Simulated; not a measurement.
Timings for GeSiF6: B97M-V and PBE0

GeSiF6 has 8 atoms, and is taken here with a charge of +1 and with spin multiplicity 2. A run at the PBE0/def2-SVPD level (200 basis functions) took 17 s, on 2 threads of an Intel Xeon Platinum 8375C (Ice Lake). Every run below took under a minute.

Neighbour distances: Ge–Si 2.36 Å, Ge–F 1.72 Å, Si–F 1.59 Å. Single point, computed with an electronic-structure code. Settings: def2-SVPD (200 functions); unrestricted. PBE0 took 17 s on 2 threads of an Intel Xeon Platinum 8375C (Ice Lake). Result: energy −2963.65389 hartree.

Another geometry was used too. Neighbour distances: Ge–Si 2.38 Å, Ge–F 1.71 Å, Si–F 1.57 Å. Single point with forces, computed with an electronic-structure code. Settings: cc-pVDZ (129 functions); unrestricted. B97M-V took 35 s on 8 threads of an Arm Neoverse V2. Result: energy −2964.69033 hartree.

The PBE0/def2-SVPD run was launched with:
    dft run input.yaml --threads 2 --pin off --max-ram 6090MiB --events-out events.jsonl --progress --plain --runs-dir runs

Each time is the wall time of a single run on a host shared with other jobs, which makes it rough. The program was a development build of December 2026, and later builds may differ in speed. Unless noted, its times include a search for a lower state from other starts. Results belong to these settings; their convergence is not shown here.
